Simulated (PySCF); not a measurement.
What PBE and B3LYP cost for C11H12N2O

C11H12N2O (SMILES OC1CCN2Cc3ccccc3N=C12) has 26 atoms, and is taken here as neutral and with spin multiplicity 1. An NMR calculation at the B3LYP/pcSseg-1 level (298 basis functions) finished in 3.4 min in PySCF, on 1 thread of an Intel Xeon Platinum 8259CL (Cascade Lake). Every run below took under five minutes.

Neighbour distances include: C–O 1.40 Å, C–N 1.28 to 1.44 Å, C–C 1.38 to 1.54 Å, O–H 0.97 Å. NMR calculations, computed with PySCF 2.14.0 (with in-house routines). Settings: pcSseg-1 (298 functions); density fitting. Each run used 1 thread of an Intel Xeon Platinum 8259CL (Cascade Lake).

Method  Mean C shielding (ppm)  Mean H shielding (ppm)  HOMO–LUMO gap (eV)  Wall time  Notes
PBE     77.0                    26.90                   3.41                4.2 min
B3LYP   74.4                    27.10                   4.89                3.4 min
PBE0    80.5                    26.95                   5.26                3.4 min    also fields on a grid

No ratio to PBE is drawn for B3LYP or PBE0, because of different settings or possibly different loads on the hosts. A busy host probably lengthened the runs of B3LYP and PBE0.

Times are wall-clock times, each measured once on a shared host, where other jobs can slow it. The results hold for the settings shown, and need not be converged.
